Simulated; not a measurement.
# How long does r²SCAN take for AlGeSiH3F?

AlGeSiH3F (SMILES [F][Al]([SiH2+])[GeH]) has 7 atoms, and is taken here with a charge of +1 and with spin multiplicity 1. A run at the r²SCAN-D4/def2-SVP level (97 basis functions) needed 1.6 s, on 1 thread of an Intel Xeon 6975P-C (Granite Rapids).

Neighbour distances include: Al–Ge 2.48 Å, Al–Si 2.53 Å, Al–F 1.66 Å, Ge–H 1.64 Å. Single points, computed with an electronic-structure code. Hardware for each run: 1 thread of an Intel Xeon 6975P-C (Granite Rapids).

| Method | Basis | Energy (hartree) | HOMO–LUMO gap (eV) | Wall time | Notes |
| --- | --- | --- | --- | --- | --- |
| r²SCAN-D4 | def2-SVP (97 functions) | −2709.66372 | 1.36 | 1.6 s | no search from other starts |
| HF | STO-3G (44 functions) | −2675.93175 | – | 0.26 s |  |

No ratio is drawn from the two times, since the runs differ in settings.

The r²SCAN-D4/def2-SVP run was launched with `dft run input.yaml --threads 1 --pin off --max-ram 2610MiB --events-out events.jsonl --progress --plain --runs-dir runs`.

Times are wall-clock times, each measured once on a host shared with other jobs, which makes it rough. The program was a development build of December 2026, and later builds may differ in speed. Unless noted, its times include a search for a lower state from other starts. Results belong to these settings; their convergence is not shown here.
